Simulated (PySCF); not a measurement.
# How long does TPSSh take for EuBr2?

EuBr2 has 3 atoms, and is taken here as neutral and with spin multiplicity 1. A run at the TPSSh level (95 basis functions) took 5.7 s in PySCF, on 2 threads of an Arm Neoverse V1, building on an earlier run. Every run below took under ten seconds.

Neighbour distances: Eu–Br 2.79 Å. Single points with forces, computed with PySCF 2.14.0. Settings: Eu lcecp-0-SVP with ECP53, Br def2-SVP (95 functions); density fitting; 7 f electrons in the core, outside the multiplicity; started from an earlier run. Each one ran with 2 threads of an Arm Neoverse V1.

| Method | Energy (hartree) | HOMO–LUMO gap (eV) | Dipole (D) | Wall time |
| --- | --- | --- | --- | --- |
| M06-L | −5177.05460 | 4.29 | 4.50 | 5.8 s |
| TPSSh | −5177.07600 | 4.30 | 4.41 | 5.7 s |

No cost ratio is given, because of a start from an earlier run.

The TPSSh run was launched with `OMP_NUM_THREADS=2 python run.py`.

Each time is the wall time of a single run on a host shared with other jobs, which makes it rough. The results hold for the settings shown, and need not be converged.
